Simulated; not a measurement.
# The cost of calculations on SnBi2O2

The system is a crystal of composition SnBi2O2. A run at the r²SCAN level (5 atoms, 12×12×12 k mesh) took 70 s, on 1 thread of an Intel Xeon Platinum 8259CL (Cascade Lake).

Starting cell: 5 atoms, space group I4/mmm, edges of 7.788 Å, angles of 153.7°, 153.7° and 37.5°, 18.47 Å³ per atom. Relaxation of cell and atoms, computed with an electronic-structure code. Settings: plane waves to 420 eV with PAW; a 6×6×6 k mesh; no spin polarisation. PBE took 88 s on 1 thread of an Intel Xeon Platinum 8259CL (Cascade Lake). Result: relaxed volume 20.15 Å³/atom, no gap.

Another cell: 5 atoms, space group I4/mmm, edges of 7.877 Å, angles of 151.6°, 151.6° and 40.5°, 22.01 Å³ per atom. Single point with forces and stress, run with an electronic-structure code. Settings: plane waves to 500 eV with PAW; a 12×12×12 k mesh; no spin polarisation. r²SCAN took 70 s on 1 thread of an Intel Xeon Platinum 8259CL (Cascade Lake). Result: no gap, pressure −2.7 GPa, largest force 0.446 eV/Å.

The r²SCAN run was launched with `dft run input.yaml --threads 1 --pin off --max-ram 2560MiB --backend cpu --events-out ev --progress --plain --runs-dir out`.

Each time is the wall time of a single run on a shared host, where other jobs can slow it. The program was a development build of December 2026, and later builds may differ in speed. The results hold for the settings shown, and need not be converged.
